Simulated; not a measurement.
# Timings for C3H10B2FN: r²SCAN, CCSD(T) and more

C3H10B2FN (SMILES CCCBNBF) has 17 atoms, and is taken here as neutral and with spin multiplicity 1. A run at the CCSD(T)/def2-SVP level (148 basis functions) took 40 s, on 4 threads of an Arm Neoverse V1.

Neighbour distances include: B–F 1.34 Å, C–C 1.53 to 1.54 Å, B–N 1.43 Å, B–C 1.57 Å. Single points, run with an electronic-structure code. Each one ran with 4 threads of an Arm Neoverse V1.

| Method | Basis | Energy (hartree) | Correlation energy (hartree) | Wall time | Notes |
| --- | --- | --- | --- | --- | --- |
| MP2 | def2-TZVPP (357 functions) | −324.13940 | −1.17867 | 9.0 s | 7 frozen orbitals |
| CCSD(T) | def2-SVP (148 functions) | −323.63964 | −1.04692 | 40 s | 7 frozen orbitals |

No ratio is drawn from the two times, since the runs differ in settings.

Another geometry was used too. Neighbour distances include: B–F 1.33 Å, C–C 1.52 to 1.53 Å, B–N 1.41 Å, B–C 1.58 Å. Single point, run with an electronic-structure code. Settings: def2-SVP (148 functions); no search from other starts. r²SCAN-D4 took 2.0 s on 4 threads of an Arm Neoverse V1. Result: energy −324.34313 hartree.

The CCSD(T)/def2-SVP run was launched with `dft run input.yaml --threads 4 --pin off --max-ram 7830MiB --events-out events.jsonl --progress --plain --runs-dir runs`.

Each time is the wall time of a single run on a shared host, where other jobs can slow it. The program was a development build of December 2026, and later builds may differ in speed. Unless noted, its times include a search for a lower state from other starts. Results belong to these settings; their convergence is not shown here.
